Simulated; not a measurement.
# How long does PBE0 take for CuI2?

CuI2 has 3 atoms, and is taken here with a charge of +1 and with spin multiplicity 3, which need not be its ground state. A run at the PBE0-D4/def2-TZVP level (145 basis functions) needed 12 s, on 4 threads of an Intel Xeon Platinum 8488C (Sapphire Rapids), building on an earlier run. Every run below took under a minute.

Neighbour distances: Cu–I 2.40 Å. Single points, computed with an electronic-structure code. Settings: def2-TZVP (145 functions); unrestricted; no search from other starts; core potential; started from an earlier run. Hardware for each run: 4 threads of an Intel Xeon Platinum 8488C (Sapphire Rapids).

| Method | Energy (hartree) | Wall time |
| --- | --- | --- |
| PBE-D4 | −2235.44219 | 1.6 s |
| r²SCAN-D4 | −2235.91787 | 8.0 s |
| PBE0-D4 | −2235.46818 | 12 s |

No ratio to PBE-D4 is drawn for r²SCAN-D4 or PBE0-D4, because of a start from an earlier run.

The PBE0-D4 run was launched with `dft run in.yaml --threads 4 --pin off --events-out ev --progress --plain --max-ram 3916MiB`.

Each time is the wall time of a single run on a host shared with other jobs, which makes it rough. The program was a development build of December 2026, and later builds may differ in speed. The results hold for the settings shown, and need not be converged.
